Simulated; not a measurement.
# BaS2: results and run times by method

The system is a crystal of composition BaS2. A relaxation of cell and atoms at the r²SCAN+rVV10 level (6 atoms, 4×4×4 k mesh) finished in 44 s, on 2 threads of an AMD EPYC 7R13 (Zen 3). Every run below took under a minute.

Starting cell: 6 atoms, space group P4_2/mnm, edges of 5.548, 5.548 and 5.925 Å, angles of 90°, 30.39 Å³ per atom. Relaxation of cell and atoms, run with an electronic-structure code. Settings: plane waves to 500 eV with PAW; a 4×4×4 k mesh; no spin polarisation. r²SCAN+rVV10 took 44 s on 2 threads of an AMD EPYC 7R13 (Zen 3). Result: relaxed volume 31.26 Å³/atom, gap 1.88 eV.

Starting cell: 12 atoms, edges of 5.570, 11.134 and 5.865 Å, angles of 89.6°, 89.7° and 88.9°, 30.30 Å³ per atom. Relaxation of cell and atoms, run with an electronic-structure code. Settings: plane waves to 420 eV with PAW; a 4×2×4 k mesh; no spin polarisation. PBEsol took 18 s on one NVIDIA H100 GPU and 2 threads of an AMD EPYC 7R13 (Zen 3). Result: relaxed volume 29.82 Å³/atom, gap 1.47 eV.

The r²SCAN+rVV10 run was launched with `dft run input.yaml --threads 2 --pin off --max-ram 18432MiB --backend cpu --events-out ev --progress --plain --runs-dir out`.

Times are wall-clock times, each measured once on a shared host, where other jobs can slow it. Other jobs may have used the GPU too. The times of the program are those of a development build of December 2026. Gaps are read on the k mesh, which can miss the band edges. Results belong to these settings; their convergence is not shown here.
